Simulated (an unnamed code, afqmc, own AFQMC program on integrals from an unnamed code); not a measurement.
# CH5AlFN: results and run times by method

CH5AlFN (SMILES C[NH][AlH][F]) has 9 atoms, and is taken here as neutral and with spin multiplicity 1.

Neighbour distances include: Al–F 1.65 Å, Al–N 1.76 Å, C–N 1.45 Å, Al–H 1.57 Å. Single points, computed with the unnamed code. Settings: def2-SVP (85 functions). Each run used 1 thread of an Arm Neoverse V2.

| Method | Energy (hartree) | Correlation energy (hartree) | HOMO–LUMO gap (eV) | Wall time | Notes |
| --- | --- | --- | --- | --- | --- |
| PBE | −437.64186 | – | 4.86 | 5.7 s |  |
| SVWN5 | −435.47839 | – | 4.78 | 3.9 s |  |
| r²SCAN | −437.87887 | – | 5.49 | 11 s |  |
| HF | −436.45764 | – | 13.08 | 2.0 s |  |
| B3LYP | −438.03072 | – | 6.50 | 6.9 s |  |
| HSE06 | −437.66577 | – | 6.21 | 7.5 s |  |
| PBE0 | −437.68115 | – | 6.99 | 6.9 s |  |
| B2PLYP | −437.70861 | – | – | 9.9 s | 8 frozen orbitals |
| MP2 | −437.02167 | −0.56403 | – | 2.3 s | 8 frozen orbitals |
| RPA@PBE | −437.32483 | −0.90286 | – | 10 s | 8 frozen orbitals |
| CCSD(T) | −437.06952 | −0.61189 | – | 17 s | 8 frozen orbitals |

At the same numerical settings on the same kind of machine, B2PLYP took about 1.7 times as long as PBE, MP2 about 0.40 times and RPA@PBE about 1.8 times. A ratio under one can come from fewer iterations or a quieter host. No ratio to PBE is drawn for CCSD(T), since the runs differ in settings. MP2 gives 92 % of the correlation energy of CCSD(T).

Another geometry was used too. Neighbour distances include: Al–F 1.67 Å, Al–N 1.77 Å, C–N 1.45 Å, Al–H 1.57 Å. Single point, computed with afqmc (an in-house AFQMC program). Settings: def2-TZVP (160 functions); 24 correlated electrons; integrals made beforehand. AFQMC/HF (phaseless, with the HF trial state; statistical error 1.43 millihartree) result: energy −437.54643 hartree.

Neighbour distances at the start include: Al–F 1.89 Å, Al–N 1.89 Å, C–N 1.44 Å, Al–H 1.65 Å. Geometry optimisation, computed with the unnamed code. Settings: def2-SVP (85 functions). PBE0 took 65 s on one NVIDIA H100 GPU and 1 thread of an AMD EPYC 7R13 (Zen 3). Result: energy −437.68157 hartree, dipole 2.28 D.

A busy host probably lengthened the run of PBE0.

The AFQMC/HF/def2-TZVP run was launched with `afqmc ham --method phaseless --trial hf --walkers 800 --populations 10 --least-time 40 --time-step 0.005 --steps-per-block 20 --equilibration-blocks 112 --max-blocks 4000 --target-error 0.0014999999999999998 --factor-cut 1e-05 --seed 7534 --taylor-order 6`.

Times are wall-clock times, each measured once on a shared host, where other jobs can slow it. Other jobs may have used the GPU too. The times of the unnamed code are those of a development build of December 2026. Unless noted, its times include a search for a lower state from other starts. Results belong to these settings; their convergence is not shown here.
